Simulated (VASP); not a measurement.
# Timings for VCrB2: PBE, r²SCAN and more

The system is a crystal of composition VCrB2. A run at the r²SCAN level (4 atoms, 9×10×10 k mesh) took 11 min in VASP, with 1 MPI rank on an Intel Xeon.

Cell: 4 atoms, space group Amm2, edges of 2.928, 4.219 and 4.219 Å, angles of 41.3°, 90° and 90°, 8.59 Å³ per atom. Single points with forces, stress and populations, computed with VASP 6.6.1. Settings: spin-polarised.

| Method | Basis | k mesh | Gap (eV) | Pressure (GPa) | Largest force (eV/Å) | Wall time | Hardware | Notes |
| --- | --- | --- | --- | --- | --- | --- | --- | --- |
| PBE | PAW (B, Cr_pv, V_sv), 500 eV | 6×6×6 | none | 3.5 | 0.041 | 53 s | 1 MPI rank, Intel Xeon Platinum 8488C (Sapphire Rapids) |  |
| PBEsol | PAW (B, Cr_pv, V_sv), 500 eV | 9×10×10 | none | −3.8 | 0.077 | 3.9 min | 1 MPI rank, AMD EPYC (Zen 5) |  |
| r²SCAN | PAW (B, Cr_pv, V_sv), 550 eV | 9×10×10 | none | −0.1 | 0.015 | 11 min | 1 MPI rank, Intel Xeon | also fields on a grid |

No ratio to PBE is drawn for r²SCAN, since the runs differ in hardware and settings. The time of r²SCAN includes a first step with PBE, which took 3.3 min.

Each step of the r²SCAN run was launched with `mpirun -np 1 vasp_std > vasp.out`.

Each time is the wall time of a single run on a host shared with other jobs, which makes it rough. Some runs may not have reached the lowest state. The results hold for the settings shown, and need not be converged.
